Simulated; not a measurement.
# Be2O3 at 6 levels of theory: results, times and hardware

Be2O3 has 5 atoms, and is taken here as neutral and with spin multiplicity 1. A run at the CCSD(T)/def2-TZVPP level (131 basis functions) finished in 12 s, on 4 threads of an Arm Neoverse V1, building on an earlier run. Every run below took under a minute.

Neighbour distances: O–O 1.56 Å, Be–O 1.49 to 1.65 Å, Be–Be 1.76 Å. Single points, computed with an electronic-structure code. Settings: no search from other starts; started from an earlier run. Each one ran with 4 threads of an Arm Neoverse V1.

| Method | Basis | Energy (hartree) | Correlation energy (hartree) | HOMO–LUMO gap (eV) | Dipole (D) | Wall time | Notes |
| --- | --- | --- | --- | --- | --- | --- | --- |
| PBE-D4 | def2-TZVP (131 functions) | −255.00634 | – | 2.44 | 0.76 | 0.80 s | also forces |
| r²SCAN-D4 | def2-TZVP (131 functions) | −255.16476 | – | 3.23 | – | 1.4 s |  |
| PBE0-D4 | def2-TZVP (131 functions) | −254.99443 | – | 4.81 | – | 0.95 s |  |
| r²SCANh-D4 | def2-TZVP (131 functions) | −255.14520 | – | 4.08 | – | 1.8 s |  |
| ωB97X-V | def2-TZVP (131 functions) | −255.19711 | – | 9.08 | – | 2.5 s |  |
| CCSD(T) | def2-TZVPP (131 functions) | −254.84676 | −0.89102 | – | – | 12 s | 3 frozen orbitals |

No ratio to PBE-D4/def2-TZVP is drawn for the higher levels, since the runs differ in settings.

The CCSD(T)/def2-TZVPP run was launched with `dft run in.yaml --threads 4 --pin off --events-out ev --progress --plain --max-ram 3916MiB`.

Each time is the wall time of a single run on a host shared with other jobs, which makes it rough. The times of the program are those of a development build of December 2026. The results hold for the settings shown, and need not be converged.
